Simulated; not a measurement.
# C3H9N6Tb at 3 levels of theory: results, times and hardware

C3H9N6Tb has 19 atoms, and is taken here with a charge of +1 and with spin multiplicity 6, which need not be its ground state. A run at the PBE0-D4/def2-TZVP level (426 basis functions) finished in 5.5 min, on 4 threads of an Arm Neoverse V1. Every run below took under ten minutes.

Neighbour distances include: Tb–N 2.37 Å, Tb–C 2.76 Å, C–N 1.33 Å, N–H 1.01 Å. Single points, computed with an electronic-structure code. Settings: def2-TZVP (426 functions); unrestricted; no search from other starts; core potential. Each run used 4 threads of an Arm Neoverse V1.
- BLYP-D4 (started from an earlier run): 86 s; energy −1271.80301 hartree
- PBE-D4 (started from an earlier run): 88 s; energy −1271.48101 hartree
- PBE0-D4: 5.5 min; energy −1271.32881 hartree

No ratio to PBE-D4 is drawn for PBE0-D4, since the runs differ in settings. ⟨S²⟩ of the unrestricted determinant reaches 9.77, against 8.75 for a pure spin state.

The PBE0-D4 run was launched with `dft run in.yaml --threads 4 --pin off --events-out ev --progress --plain --max-ram 6963MiB`.

Times are wall-clock times, each measured once on a host shared with other jobs, which makes it rough. The program was a development build of December 2026, and later builds may differ in speed. Results belong to these settings; their convergence is not shown here.
